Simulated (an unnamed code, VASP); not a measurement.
# Li2PtH6 at 2 levels of theory: results, times and hardware

The system is a crystal of composition Li2PtH6. A relaxation of cell and atoms at the r²SCAN+rVV10 level (9 atoms, 6×6×6 k mesh) took 24 min in VASP, with 1 MPI rank on an AMD EPYC (Zen 5).

Starting cell: 9 atoms, space group Fm-3m, edges of 4.671 Å, angles of 60°, 8.01 Å³ per atom. Relaxation of cell and atoms, computed with VASP 6.6.1. Settings: plane waves to 830 eV with PAW (H, Li_sv, Pt); a 6×6×6 k mesh; no spin polarisation. r²SCAN+rVV10 took 24 min with 1 MPI rank on an AMD EPYC (Zen 5). Result: relaxed volume 8.05 Å³/atom, gap 3.17 eV.

The time of r²SCAN+rVV10 includes a first relaxation with PBE, which took 3.8 min.

Starting cell: 9 atoms, space group Fm-3m, edges of 4.702 Å, angles of 60°, 8.17 Å³ per atom. Relaxation of cell and atoms, run with the unnamed code. Settings: plane waves to 420 eV with PAW; a 6×6×6 k mesh; no spin polarisation; PBE. Result: relaxed volume 8.41 Å³/atom, gap 2.88 eV.

Each step of the r²SCAN+rVV10 run was launched with `mpirun -np 1 vasp_std > vasp.out`.

Times are wall-clock times, each measured once on a shared host, where other jobs can slow it. Gaps are read on the k mesh, which can miss the band edges. Results belong to these settings; their convergence is not shown here.
